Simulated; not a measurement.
# How long does CCSD(T) take for CH5BFSi?

CH5BFSi has 9 atoms, and is taken here with a charge of +1 and with spin multiplicity 1. A run at the CCSD(T)/def2-TZVPP level (205 basis functions) needed 3.3 min, on 2 threads of an AMD EPYC 7571.

Neighbour distances include: Si–F 1.57 Å, Si–C 1.91 Å, B–C 1.46 Å, Si–H 1.48 Å. Single points, run with an electronic-structure code. Settings: def2-TZVPP (205 functions). Each one ran with 2 threads of an AMD EPYC 7571.
- PBE-D4: 7.0 s; energy −454.70516 hartree
- r²SCAN-D4: 13 s; energy −454.94101 hartree
- B3LYP-D4: 8.0 s; energy −455.09260 hartree
- PBE0-D4: 9.0 s; energy −454.74322 hartree, HOMO–LUMO gap 5.12 eV
- ωB97M-V: 26 s; energy −454.96239 hartree
- CCSD(T) (8 frozen orbitals): 3.3 min; energy −454.28874 hartree, correlation energy −0.65794 hartree

With matching settings and hardware, r²SCAN-D4 took about 1.8 times as long as PBE-D4, ωB97M-V about 3.7 times and CCSD(T) about 28 times.

The CCSD(T) run was launched with `dft run in.yaml --threads 2 --pin off --events-out ev --progress --plain --max-ram 4352MiB`.

Times are wall-clock times, each measured once on a host shared with other jobs, which makes it rough. The times of the program are those of a development build of December 2026. Unless noted, its times include a search for a lower state from other starts. Results belong to these settings; their convergence is not shown here.
